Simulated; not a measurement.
# What r²SCAN and CCSD(T) cost for C3H11AlSe

C3H11AlSe (SMILES [CH3][AlH2-][Se+](C)C) has 16 atoms, and is taken here as neutral and with spin multiplicity 1. A run at the CCSD(T)/def2-SVP level (147 basis functions) finished in 61 s, on 2 threads of an Arm Neoverse V2.

Neighbour distances include: Al–Se 2.60 Å, C–Se 1.94 Å, Al–C 1.98 Å, Al–H 1.61 Å. Single points, run with an electronic-structure code. Each one ran with 2 threads of an Arm Neoverse V2.

| Method | Basis | Energy (hartree) | Correlation energy (hartree) | Wall time | Notes |
| --- | --- | --- | --- | --- | --- |
| MP2 | def2-TZVPP (337 functions) | −2762.74330 | −0.92201 | 18 s | 17 frozen orbitals |
| CCSD(T) | def2-SVP (147 functions) | −2762.15814 | −0.85352 | 61 s | 17 frozen orbitals |

No cost ratio is given, since the runs differ in settings.

Another geometry was used too. Neighbour distances include: Al–Se 2.63 Å, C–Se 1.95 Å, Al–C 2.00 Å, Al–H 1.57 Å. Single point, run with an electronic-structure code. Settings: def2-SVP (147 functions); no search from other starts. r²SCAN-D4 took 4.5 s on 2 threads of an Arm Neoverse V2. Result: energy −2764.34040 hartree, HOMO–LUMO gap 5.69 eV.

The CCSD(T)/def2-SVP run was launched with `dft run input.yaml --threads 2 --pin off --max-ram 6090MiB --events-out events.jsonl --progress --plain --runs-dir runs`.

Each time is the wall time of a single run on a shared host, where other jobs can slow it. The program was a development build of December 2026, and later builds may differ in speed. Unless noted, its times include a search for a lower state from other starts. The results hold for the settings shown, and need not be converged.
